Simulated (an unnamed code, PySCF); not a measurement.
# Timings for C3H11GeN: PBE0

C3H11GeN (SMILES [CH3][GeH2][CH2]CN) has 16 atoms, and is taken here as neutral and with spin multiplicity 1. An NMR calculation at the PBE0/pcSseg-1 level (164 basis functions) needed 40 s in PySCF, on 1 thread of an Arm Neoverse N1.

Neighbour distances include: Ge–C 1.97 to 1.99 Å, C–N 1.45 Å, C–C 1.53 Å, Ge–H 1.51 Å. NMR calculation with field gradients, computed with PySCF 2.14.0 (with in-house routines). Settings: pcSseg-1 (164 functions); density fitting. PBE0 took 40 s on 1 thread of an Arm Neoverse N1. Result: mean C shielding 165.4 ppm, mean H shielding 30.09 ppm, HOMO–LUMO gap 7.83 eV.

Another geometry was used too. Neighbour distances include: Ge–C 1.97 to 1.98 Å, C–N 1.45 Å, C–C 1.52 Å, Ge–H 1.51 Å. Single point with forces, computed with the unnamed code. Settings: cc-pVQZ (618 functions); PBE. Result: energy −2252.24494 hartree, HOMO–LUMO gap 5.09 eV, dipole 1.59 D.

Each time is the wall time of a single run on a host shared with other jobs, which makes it rough. Results belong to these settings; their convergence is not shown here.
